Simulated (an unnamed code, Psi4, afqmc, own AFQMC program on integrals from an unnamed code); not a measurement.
# What PBE and CCSD(T) cost for CH3B

CH3B has 5 atoms, and is taken here as neutral and with spin multiplicity 3, which need not be its ground state. A run at the CCSD(T)/def2-QZVPP level (204 basis functions) finished in 22 s in the unnamed code, on 4 threads of an Arm Neoverse V2.

Neighbour distances: B–C 1.50 Å, C–H 1.08 Å, B–H 1.20 Å. The geometry need not be a minimum. Single points, run with the unnamed code. Settings: unrestricted.

| Method | Basis | Energy (hartree) | Correlation energy (hartree) | Wall time | Hardware | Notes |
| --- | --- | --- | --- | --- | --- | --- |
| LDA | cc-pVDZ (43 functions) | −63.90461 | – | 0.49 s | 1 thread, Arm Neoverse V1 |  |
| PBE | cc-pVDZ (43 functions) | −64.49919 | – | 0.81 s | 1 thread, Arm Neoverse V1 |  |
| r²SCAN | cc-pVDZ (43 functions) | −64.56649 | – | 0.84 s | 1 thread, Intel Xeon 6975P-C (Granite Rapids) |  |
| HF | cc-pVDZ (43 functions) | −64.19744 | – | 0.22 s | 1 thread, Arm Neoverse V1 |  |
| B3LYP | cc-pVDZ (43 functions) | −64.61512 | – | 0.81 s | 1 thread, Arm Neoverse V1 |  |
| PBE0 | cc-pVDZ (43 functions) | −64.51955 | – | 0.45 s | 1 thread, Intel Xeon 6975P-C (Granite Rapids) |  |
| ωB97M-V | cc-pVDZ (43 functions) | −64.56213 | – | 1.5 s | 1 thread, Intel Xeon 6975P-C (Granite Rapids) |  |
| B2PLYP | cc-pVDZ (43 functions) | −64.52651 | – | 0.94 s | 1 thread, Arm Neoverse V1 | 2 frozen orbitals |
| MP2 | STO-3G (13 functions) | −63.45569 | −0.05733 | 0.09 s | 1 thread, Arm Neoverse V1 | no frozen orbitals; no search from other starts |
| RPA@PBE | cc-pVDZ (43 functions) | −64.52279 | −0.34321 | 0.97 s | 1 thread, Arm Neoverse V1 | 2 frozen orbitals |
| CCSD(T) | cc-pVDZ (43 functions) | −64.40501 | −0.20757 | 2.9 s | 1 thread, Arm Neoverse V1 | 2 frozen orbitals; also forces |
| CCSD(T) | def2-TZVPP (104 functions) | −64.46543 | −0.24941 | 3.2 s | 1 × NVIDIA H100 + 1 thread, AMD EPYC 7R13 (Zen 3) | 2 frozen orbitals |
| CCSD(T) | def2-QZVPP (204 functions) | −64.48055 | −0.26154 | 22 s | 4 threads, Arm Neoverse V2 | 2 frozen orbitals |
| CCSDT(Q) | cc-pVDZ (43 functions) | −64.40611 | −0.20866 | 22 s | 1 thread, Arm Neoverse V1 | 2 frozen orbitals |

No ratio to PBE/cc-pVDZ is drawn for the higher levels, because of different hardware or settings or searches for a lower state. CCSDT(Q)/cc-pVDZ lies 1.10 millihartree below CCSD(T)/cc-pVDZ.

The geometry is the same as above. Single points, run with afqmc (an in-house AFQMC program). Settings: cc-pVDZ (43 functions); unrestricted; 10 correlated electrons; integrals made beforehand.

| Method | Energy (hartree) | Notes |
| --- | --- | --- |
| AFQMC/HF | −64.40449 | phaseless, with the HF trial state; statistical error 1.54 millihartree |
| AFQMC/HF | −64.40705 | phaseless, with the HF trial state; statistical error 0.76 millihartree |

Another geometry was used too. Neighbour distances: B–C 1.46 Å, C–H 1.07 Å, B–H 1.17 to 1.18 Å. Single points, computed with Psi4 1.11. Settings: unrestricted.

| Method | Basis | Energy (hartree) | Correlation energy (hartree) | Dipole (D) | Notes |
| --- | --- | --- | --- | --- | --- |
| BLYP | STO-3G (13 functions) | −63.75691 | – | 1.20 |  |
| PBE0 | 6-31G** (43 functions) | −64.51646 | – | 1.10 |  |
| DSD-PBEP86 | def2-TZVP (80 functions) | −64.48182 | – | – | 2 frozen orbitals; density fitting for correlation |
| MP2 | def2-TZVP (80 functions) | −64.41527 | −0.20216 | – | 2 frozen orbitals |
| MP3 | def2-TZVP (80 functions) | −64.44407 | −0.23096 | – | 2 frozen orbitals |

No ratio to BLYP/STO-3G is drawn for the higher levels, since the runs differ in hardware or settings.

The geometry is the same as just above. Single points, computed with the unnamed code. Settings: STO-3G (13 functions); unrestricted. Each one ran with 1 thread of an Arm Neoverse V1.

| Method | Energy (hartree) | Wall time | Notes |
| --- | --- | --- | --- |
| SVWN5 | −63.10317 | 0.66 s |  |
| full CI | −63.47821 | 0.95 s | 2 frozen orbitals |

No ratio is drawn from the two times, because of searches for a lower state.

The CCSD(T)/def2-QZVPP run was launched with `dft run in.yaml --threads 4 --pin off --events-out ev --progress --plain --max-ram 9574MiB`.

Each time is the wall time of a single run on a shared host, where other jobs can slow it. Other jobs may have used the GPU too. The times of the unnamed code are those of a development build of December 2026. Unless noted, its times include a search for a lower state from other starts. The results hold for the settings shown, and need not be converged.
